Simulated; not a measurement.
# How long does CCSD(T) take for C7H6ClP?

C7H6ClP (SMILES C=Cc1cc(Cl)ccp1) has 15 atoms, and is taken here as neutral and with spin multiplicity 1. A run at the CCSD(T)/def2-SVP level (164 basis functions) took 2.9 min, on 2 threads of an Intel Xeon at 2.5 GHz (Skylake/Cascade Lake). Every run below took under five minutes.

Neighbour distances: C–Cl 1.75 Å, C–P 1.74 to 1.77 Å, C–C 1.34 to 1.48 Å, C–H 1.09 to 1.10 Å. Single points, run with an electronic-structure code. Each one ran with 2 threads of an Intel Xeon at 2.5 GHz (Skylake/Cascade Lake).

| Method | Basis | Energy (hartree) | Correlation energy (hartree) | Wall time | Notes |
| --- | --- | --- | --- | --- | --- |
| MP2 | def2-TZVPP (385 functions) | −1070.32493 | −1.44231 | 87 s | 17 frozen orbitals |
| CCSD(T) | def2-SVP (164 functions) | −1069.59089 | −1.27810 | 2.9 min | 17 frozen orbitals |

No cost ratio is given, since the runs differ in settings.

Another geometry was used too. Neighbour distances: C–Cl 1.73 Å, C–P 1.73 to 1.76 Å, C–C 1.33 to 1.46 Å, C–H 1.08 Å. Single point, computed with an electronic-structure code. Settings: def2-SVP (164 functions); no search from other starts. r²SCAN-D4 took 7.2 s on 2 threads of an Intel Xeon at 2.5 GHz (Skylake/Cascade Lake). Result: energy −1071.21827 hartree, HOMO–LUMO gap 3.26 eV.

The CCSD(T)/def2-SVP run was launched with `dft run input.yaml --threads 2 --pin off --max-ram 5220MiB --events-out events.jsonl --progress --plain --runs-dir runs`.

Each time is the wall time of a single run on a host shared with other jobs, which makes it rough. The times of the program are those of a development build of December 2026. Unless noted, its times include a search for a lower state from other starts. Results belong to these settings; their convergence is not shown here.
